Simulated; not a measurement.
# Timings for MgSc2: PBE and r²SCAN

The system is a crystal of composition MgSc2. A relaxation of cell and atoms at the r²SCAN level (6 atoms, 12×12×6 k mesh) finished in 11 min, on 1 thread of an Arm Neoverse V2.

Starting cell: 6 atoms, space group C2/m, edges of 6.198, 6.198 and 7.688 Å, angles of 103.6°, 103.6° and 30.6°, 24.30 Å³ per atom. Relaxations of cell and atoms, run with an electronic-structure code. Settings: a 12×12×6 k mesh; no spin polarisation.

| Method | Basis | Relaxed volume (Å³/atom) | Gap (eV) | Wall time | Hardware | Notes |
| --- | --- | --- | --- | --- | --- | --- |
| PBE | PAW, 420 eV | 24.15 | none | 9.2 min | 1 thread, Arm Neoverse V1 | also fields on a grid |
| r²SCAN | PAW, 500 eV | 24.28 | none | 11 min | 1 thread, Arm Neoverse V2 |  |

No cost ratio is given, since the runs differ in hardware and settings.

The r²SCAN run was launched with `dft run input.yaml --threads 1 --pin off --max-ram 3072MiB --backend cpu --events-out ev --progress --plain --runs-dir out`.

Times are wall-clock times, each measured once on a host shared with other jobs, which makes it rough. The program was a development build of December 2026, and later builds may differ in speed. Results belong to these settings; their convergence is not shown here.
